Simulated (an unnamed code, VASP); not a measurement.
# How long does r²SCAN take for LaB2Sb3?

The system is a crystal of composition LaB2Sb3. A relaxation of cell and atoms at the r²SCAN+rVV10 level (6 atoms, 12×12×2 k mesh) took 88 min in VASP, with 1 MPI rank on an Intel Xeon.

Starting cell: 6 atoms, space group P-3m1, edges of 3.585, 3.585 and 10.843 Å, angles of 90°, 90° and 120°, 20.11 Å³ per atom. Relaxation of cell and atoms, run with VASP 6.6.1. Settings: plane waves to 550 eV with PAW (B, La, Sb); a 12×12×2 k mesh; no spin polarisation. r²SCAN+rVV10 took 88 min with 1 MPI rank on an Intel Xeon. Result: relaxed volume 20.64 Å³/atom, no gap.

The time of r²SCAN+rVV10 includes a first relaxation with PBE, which took 11 min.

Starting cell: 6 atoms, space group P1, edges of 3.648, 3.586 and 10.713 Å, angles of 88.4°, 90.9° and 121°, 20.00 Å³ per atom. Relaxation of cell and atoms, computed with the unnamed code. Settings: plane waves to 420 eV with PAW; a 6×6×2 k mesh; no spin polarisation; PBEsol. Result: relaxed volume 21.30 Å³/atom, no gap.

Each step of the r²SCAN+rVV10 run was launched with `mpirun -np 1 vasp_std > vasp.out`.

Times are wall-clock times, each measured once on a shared host, where other jobs can slow it. The unnamed code was a development build of December 2026. The results hold for the settings shown, and need not be converged.
